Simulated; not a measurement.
# How long does CCSD(T) take for AlH4SeO?

AlH4SeO has 7 atoms, and is taken here with a charge of +1 and with spin multiplicity 1. A run at the CCSD(T)/def2-TZVPP level (177 basis functions) took 49 s, on 2 threads of an Arm Neoverse V2.

Neighbour distances include: Al–Se 2.26 Å, Al–O 1.88 Å, Se–H 1.47 Å, Al–H 1.55 Å. Single points, run with an electronic-structure code. Settings: def2-TZVPP (177 functions). Each one ran with 2 threads of an Arm Neoverse V2.

| Method | Energy (hartree) | Correlation energy (hartree) | HOMO–LUMO gap (eV) | Wall time | Notes |
| --- | --- | --- | --- | --- | --- |
| PBE-D4 | −2720.88012 | – | – | 1.6 s |  |
| r²SCAN-D4 | −2721.38526 | – | – | 4.5 s |  |
| B3LYP-D4 | −2721.52849 | – | – | 2.8 s |  |
| PBE0-D4 | −2720.98291 | – | 6.22 | 2.5 s |  |
| ωB97M-V | −2721.27835 | – | – | 8.5 s |  |
| CCSD(T) | −2719.46417 | −0.63289 | – | 49 s | 15 frozen orbitals |

On like hardware and at like settings, r²SCAN-D4 took about 2.9 times as long as PBE-D4, ωB97M-V about 5.5 times and CCSD(T) about 31 times.

The CCSD(T) run was launched with `dft run in.yaml --threads 2 --pin off --events-out ev --progress --plain --max-ram 4352MiB`.

Each time is the wall time of a single run on a host shared with other jobs, which makes it rough. The times of the program are those of a development build of December 2026. Unless noted, its times include a search for a lower state from other starts. The results hold for the settings shown, and need not be converged.
